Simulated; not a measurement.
# C6H9NO at 3 levels of theory: results, times and hardware

C6H9NO (SMILES CC1COCC1C#N) has 17 atoms, and is taken here as neutral and with spin multiplicity 1. A run at the CCSD(T)/def2-SVP level (157 basis functions) finished in 2.4 min, on 2 threads of an Intel Xeon at 2.5 GHz (Skylake/Cascade Lake).

Neighbour distances: C–O 1.41 to 1.42 Å, C–N 1.16 Å, C–C 1.46 to 1.55 Å, C–H 1.10 to 1.11 Å. Single points, run with an electronic-structure code. Each run used 2 threads of an Intel Xeon at 2.5 GHz (Skylake/Cascade Lake).

| Method | Basis | Energy (hartree) | Correlation energy (hartree) | Wall time | Notes |
| --- | --- | --- | --- | --- | --- |
| MP2 | def2-TZVPP (374 functions) | −363.29440 | −1.41508 | 50 s | 8 frozen orbitals |
| CCSD(T) | def2-SVP (157 functions) | −362.72809 | −1.25858 | 2.4 min | 8 frozen orbitals |

No cost ratio is given, since the runs differ in settings.

Another geometry was used too. Neighbour distances: C–O 1.42 Å, C–N 1.14 Å, C–C 1.44 to 1.54 Å, C–H 1.09 to 1.10 Å. Single point, computed with an electronic-structure code. Settings: def2-SVP (157 functions); no search from other starts. r²SCAN-D4 took 6.9 s on 2 threads of an Intel Xeon at 2.5 GHz (Skylake/Cascade Lake). Result: energy −363.52063 hartree, HOMO–LUMO gap 6.26 eV.

The CCSD(T)/def2-SVP run was launched with `dft run input.yaml --threads 2 --pin off --max-ram 5220MiB --events-out events.jsonl --progress --plain --runs-dir runs`.

Each time is the wall time of a single run on a shared host, where other jobs can slow it. The times of the program are those of a development build of December 2026. Unless noted, its times include a search for a lower state from other starts. The results hold for the settings shown, and need not be converged.
